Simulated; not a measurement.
# How long does CCSD(T) take for GeSi3H9Br?

GeSi3H9Br (SMILES [SiH3][SiH2][SiH]([GeH3])Br) has 14 atoms, and is taken here as neutral and with spin multiplicity 1. A run at the CCSD(T)/def2-SVP level (163 basis functions) took 2.3 min, on 2 threads of an Intel Xeon at 2.5 GHz (Skylake/Cascade Lake). Every run below took under five minutes.

Neighbour distances include: Si–Br 2.26 Å, Ge–Si 2.38 Å, Si–Si 2.35 Å, Ge–H 1.54 Å. Single points, run with an electronic-structure code. Each one ran with 2 threads of an Intel Xeon at 2.5 GHz (Skylake/Cascade Lake).
- MP2 (def2-TZVPP, 348 functions; 33 frozen orbitals): 61 s; energy −5520.81300 hartree, correlation energy −0.91490 hartree
- CCSD(T) (def2-SVP, 163 functions; 33 frozen orbitals): 2.3 min; energy −5519.86848 hartree, correlation energy −0.85898 hartree

No ratio is drawn from the two times, since the runs differ in settings.

Another geometry was used too. Neighbour distances include: Si–Br 2.26 Å, Ge–Si 2.35 Å, Si–Si 2.32 to 2.34 Å, Ge–H 1.50 Å. Single point, computed with an electronic-structure code. Settings: def2-SVP (163 functions); no search from other starts. r²SCAN-D4 took 8.1 s on 2 threads of an Intel Xeon at 2.5 GHz (Skylake/Cascade Lake). Result: energy −5524.14315 hartree, HOMO–LUMO gap 5.19 eV.

The CCSD(T)/def2-SVP run was launched with `dft run input.yaml --threads 2 --pin off --max-ram 5220MiB --events-out events.jsonl --progress --plain --runs-dir runs`.

Times are wall-clock times, each measured once on a host shared with other jobs, which makes it rough. The program was a development build of December 2026, and later builds may differ in speed. Unless noted, its times include a search for a lower state from other starts. Results belong to these settings; their convergence is not shown here.
